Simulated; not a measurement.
# CH4AlN at 2 levels of theory: results, times and hardware

CH4AlN has 7 atoms, and is taken here as neutral and with spin multiplicity 1. A run at the r²SCAN-D4/def2-SVP level (66 basis functions) took 2.4 s, on 1 thread of an Intel Xeon at 2.5 GHz (Skylake/Cascade Lake).

Neighbour distances: C–N 1.24 Å, Al–H 1.62 Å, N–H 1.02 Å, C–H 1.09 to 1.13 Å. No bond of normal length joins CH3N and AlH, which come within 2.18 Å. Single points, computed with an electronic-structure code. Each run used 1 thread of an Intel Xeon at 2.5 GHz (Skylake/Cascade Lake).

| Method | Basis | Energy (hartree) | Wall time | Notes |
| --- | --- | --- | --- | --- |
| r²SCAN-D4 | def2-SVP (66 functions) | −337.34860 | 2.4 s | no search from other starts |
| HF | STO-3G (23 functions) | −332.29558 | 0.23 s |  |

No ratio is drawn from the two times, since the runs differ in settings.

The r²SCAN-D4/def2-SVP run was launched with `dft run input.yaml --threads 1 --pin off --max-ram 2610MiB --events-out events.jsonl --progress --plain --runs-dir runs`.

Times are wall-clock times, each measured once on a host shared with other jobs, which makes it rough. The times of the program are those of a development build of December 2026. Unless noted, its times include a search for a lower state from other starts. Results belong to these settings; their convergence is not shown here.
